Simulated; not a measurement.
# Timings for TiSiH4O4I4: PBE, CCSD(T) and more

TiSiH4O4I4 has 14 atoms, and is taken here as neutral and with spin multiplicity 1. A run at the CCSD(T)/def2-SVP level (199 basis functions) needed 9.9 s, on one NVIDIA H100 GPU and 4 threads of an AMD EPYC 7R13 (Zen 3). Every run below took under a minute.

Neighbour distances include: Ti–I 2.72 Å, Si–I 2.42 to 2.45 Å, Ti–O 1.75 to 2.28 Å, Si–O 1.68 Å. Single points, run with an electronic-structure code. Settings: core potential. Each run used one NVIDIA H100 GPU and 4 threads of an AMD EPYC 7R13 (Zen 3).

| Method | Basis | Energy (hartree) | Dipole (D) | Wall time | Notes |
| --- | --- | --- | --- | --- | --- |
| LDA | def2-TZVPP | −2626.72121 | 2.92 | 5.6 s | also forces |
| PBE-D4 | def2-TZVPP | −2632.98219 | 2.90 | 5.9 s | also forces |
| B97M-V | def2-TZVPP | −2633.23474 | 2.78 | 8.2 s | also forces |
| r²SCAN-D4 | def2-TZVPP | −2633.96439 | 2.94 | 9.9 s | also forces |
| B3LYP-D4 | def2-TZVPP | −2634.12208 | 2.83 | 8.0 s | also forces |
| PBE0-D4 | def2-TZVPP | −2633.10339 | 2.85 | 7.0 s | also forces |
| ωB97M-V | def2-TZVPP | −2633.44111 | 2.97 | 9.6 s | also forces |
| PBE-QIDH | def2-TZVPP | −2632.23863 | – | 6.9 s |  |
| MP2 | def2-TZVPP | −2629.83221 | – | 6.7 s |  |
| CCSD(T) | def2-SVP (199 functions) | −2627.39294 | – | 9.9 s |  |

No ratio to PBE-D4/def2-TZVPP is drawn for the higher levels, because of different settings or a GPU on a shared host.

Times are wall-clock times, each measured once on a host shared with other jobs, which makes it rough. Other jobs may have used the GPU too. The times of the program are those of a development build of December 2026. Unless noted, its times include a search for a lower state from other starts. The results hold for the settings shown, and need not be converged.
